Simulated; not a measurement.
# Timings for C26H26Se4Si2: PBE and PBE0

C26H26Se4Si2 has 58 atoms, and is taken here with a charge of +1 and with spin multiplicity 2. A run at the PBE0-D4/def2-SVP level (658 basis functions) finished in 13 s, on one NVIDIA H100 GPU and 2 threads of an AMD EPYC 7R13 (Zen 3). Every run below took under a minute.

Neighbour distances: C–Se 1.89 to 1.90 Å, Si–C 1.85 to 1.89 Å, C–C 1.24 to 1.44 Å, C–H 1.10 to 1.11 Å. Single points, computed with an electronic-structure code. Settings: def2-SVP (658 functions); unrestricted; no search from other starts; density fitting. Hardware for each run: one NVIDIA H100 GPU and 2 threads of an AMD EPYC 7R13 (Zen 3).

| Method | Energy (hartree) | Wall time | Notes |
| --- | --- | --- | --- |
| PBE-D4 | −11186.33994 | 8.0 s | started from an earlier run |
| PBE0-D4 | −11186.76894 | 13 s |  |

No cost ratio is given, since the runs differ in settings.

The PBE0-D4 run was launched with `dft run in.yaml --threads 2 --pin off --events-out ev --progress --plain --max-ram 20480MiB --backend cuda --devices 0, --max-vram 18GiB`.

Times are wall-clock times, each measured once on a host shared with other jobs, which makes it rough. Other jobs may have used the GPU too. The program was a development build of December 2026, and later builds may differ in speed. Results belong to these settings; their convergence is not shown here.
